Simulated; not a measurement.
# The cost of calculations on C7H6CrO5S

C7H6CrO5S (SMILES C[S+](C)[Cr-6]([C]#[O+])([C]#[O+])([C]#[O+])([C]#[O+])[C]#[O+]) has 20 atoms, and is taken here as neutral and with spin multiplicity 1. A run at the RPA@PBE/def2-TZVPP level (562 basis functions) took 6.0 s, on one NVIDIA H100 GPU and 11 threads of an AMD EPYC 7R13 (Zen 3). Every run below took under ten seconds.

Neighbour distances include: Cr–S 2.41 Å, Cr–C 1.84 to 1.89 Å, C–S 1.80 Å, C–O 1.14 Å. Single points, computed with an electronic-structure code. Each run used one NVIDIA H100 GPU and 11 threads of an AMD EPYC 7R13 (Zen 3).

| Method | Basis | Energy (hartree) | Correlation energy (hartree) | HOMO–LUMO gap (eV) | Dipole (D) | Wall time | Notes |
| --- | --- | --- | --- | --- | --- | --- | --- |
| LDA | def2-TZVPP (562 functions) | −2080.87448 | – | 2.94 | – | 2.3 s |  |
| revPBE-D4 | def2-TZVPP (562 functions) | −2089.30808 | – | 3.01 | – | 2.2 s |  |
| B97M-V | def2-TZVPP (562 functions) | −2089.10174 | – | 3.35 | – | 2.9 s |  |
| r²SCAN-D4 | def2-TZVPP (562 functions) | −2089.19913 | – | 3.29 | 5.34 | 2.6 s | also forces |
| HSE06-D4 | def2-TZVPP (562 functions) | −2088.42646 | – | 4.22 | – | 2.4 s |  |
| PBE0-D4 | def2-TZVPP (562 functions) | −2088.47293 | – | 4.98 | – | 2.2 s |  |
| ωB97X-V | def2-TZVPP (562 functions) | −2089.11424 | – | 9.13 | – | 3.2 s |  |
| PBE-QIDH | def2-TZVPP (562 functions) | −2088.18923 | – | – | – | 4.1 s | 22 frozen orbitals |
| MP2 | def2-QZVPP (1027 functions) | −2087.44641 | −3.47651 | – | – | 8.5 s | 22 frozen orbitals |
| RPA@PBE | def2-TZVPP (562 functions) | −2088.38881 | −4.72037 | – | – | 6.0 s | 22 frozen orbitals |

No ratio to LDA/def2-TZVPP is drawn for the higher levels, because of different settings or a GPU on a shared host.

The RPA@PBE/def2-TZVPP run was launched with `dft run in.yaml --threads 11 --pin off --events-out ev --progress --plain --max-ram 110592MiB --backend cuda --devices 0, --max-vram 75GiB`.

Times are wall-clock times, each measured once on a shared host, where other jobs can slow it. The program was a development build of December 2026, and later builds may differ in speed. Unless noted, its times include a search for a lower state from other starts. The results hold for the settings shown, and need not be converged.
